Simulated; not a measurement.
# C2H8OSi3 at 3 levels of theory: results, times and hardware

C2H8OSi3 (SMILES C#C[SiH2][SiH2][SiH2]O) has 14 atoms, and is taken here as neutral and with spin multiplicity 1. A run at the CCSD(T)/def2-SVP level (136 basis functions) finished in 13 s, on 2 threads of an Intel Xeon 6975P-C (Granite Rapids).

Neighbour distances include: Si–Si 2.35 Å, Si–O 1.67 Å, Si–C 1.85 Å, C–C 1.22 Å. Single points, run with an electronic-structure code. Each one ran with 2 threads of an Intel Xeon 6975P-C (Granite Rapids).
- MP2 (def2-TZVPP, 331 functions; 18 frozen orbitals): 12 s; energy −1023.05291 hartree, correlation energy −0.91479 hartree
- CCSD(T) (def2-SVP, 136 functions; 18 frozen orbitals): 13 s; energy −1022.47095 hartree, correlation energy −0.83146 hartree

No cost ratio is given, since the runs differ in settings.

Another geometry was used too. Neighbour distances include: Si–Si 2.31 to 2.33 Å, Si–O 1.63 Å, Si–C 1.86 Å, C–C 1.20 Å. Single point, computed with an electronic-structure code. Settings: def2-SVP (136 functions); no search from other starts. r²SCAN-D4 took 1.9 s on 2 threads of an Intel Xeon 6975P-C (Granite Rapids). Result: energy −1024.13150 hartree, HOMO–LUMO gap 5.57 eV.

The CCSD(T)/def2-SVP run was launched with `dft run input.yaml --threads 2 --pin off --max-ram 5220MiB --events-out events.jsonl --progress --plain --runs-dir runs`.

Times are wall-clock times, each measured once on a host shared with other jobs, which makes it rough. The times of the program are those of a development build of December 2026. Unless noted, its times include a search for a lower state from other starts. Results belong to these settings; their convergence is not shown here.
